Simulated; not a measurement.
# Timings for C19H16F2O3S2: PBE, RPA@PBE and more

C19H16F2O3S2 (SMILES C[S+](c1ccccc1)c1ccccc1.O=S(=O)([O-])c1ccc(F)cc1F) has 42 atoms, and is taken here as neutral and with spin multiplicity 1. A run at the RPA@PBE/def2-SVP level (452 basis functions) took 9.0 s, on one NVIDIA H100 GPU and 2 threads of an AMD EPYC 7R13 (Zen 3), building on an earlier run. Every run below took under ten seconds.

Neighbour distances include: S–O 1.48 to 1.52 Å, C–S 1.81 to 1.83 Å, C–F 1.35 Å, C–C 1.40 to 1.41 Å. No bond of normal length joins C13H13S and C6H3F2O3S, which come within 1.88 Å. Single points, computed with an electronic-structure code. Settings: no search from other starts. Each run used one NVIDIA H100 GPU and 2 threads of an AMD EPYC 7R13 (Zen 3).

| Method | Basis | Energy (hartree) | Correlation energy (hartree) | HOMO–LUMO gap (eV) | Dipole (D) | Wall time | Notes |
| --- | --- | --- | --- | --- | --- | --- | --- |
| BLYP-D4 | def2-TZVP (914 functions) | −1955.59327 | – | 2.58 | – | 5.5 s | density fitting; started from an earlier run |
| PBE-D4 | def2-TZVP (914 functions) | −1954.19504 | – | 2.52 | – | 6.0 s | density fitting; started from an earlier run |
| r²SCAN-D4 | def2-TZVP (914 functions) | −1955.18737 | – | 2.97 | – | 7.0 s | density fitting; started from an earlier run |
| HF | 6-31G (274 functions) | −1946.43929 | – | 11.71 | – | 3.6 s |  |
| B3LYP-D4 | 6-31G (274 functions) | −1954.81598 | – | 4.74 | – | 4.1 s |  |
| BHLYP-D4 | def2-TZVP (914 functions) | −1955.21330 | – | 6.95 | – | 7.0 s | density fitting; started from an earlier run |
| PBE0-D4 | def2-TZVP (914 functions) | −1954.28598 | – | 4.86 | 11.04 | 7.5 s | density fitting; started from an earlier run; also forces |
| MP2 | def2-SVP (452 functions) | −1949.71920 | −3.69176 | – | – | 6.0 s | 34 frozen orbitals; started from an earlier run |
| RPA@PBE | def2-SVP (452 functions) | −1951.44680 | −5.65024 | – | – | 9.0 s | 34 frozen orbitals; started from an earlier run |

No ratio to PBE-D4/def2-TZVP is drawn for the higher levels, because of different settings or a start from an earlier run.

The RPA@PBE/def2-SVP run was launched with `dft run in.yaml --threads 2 --pin off --events-out ev --progress --plain --max-ram 32768MiB --backend cuda --devices 0, --max-vram 18GiB`.

Times are wall-clock times, each measured once on a host shared with other jobs, which makes it rough. Other jobs may have used the GPU too. The times of the program are those of a development build of December 2026. The results hold for the settings shown, and need not be converged.
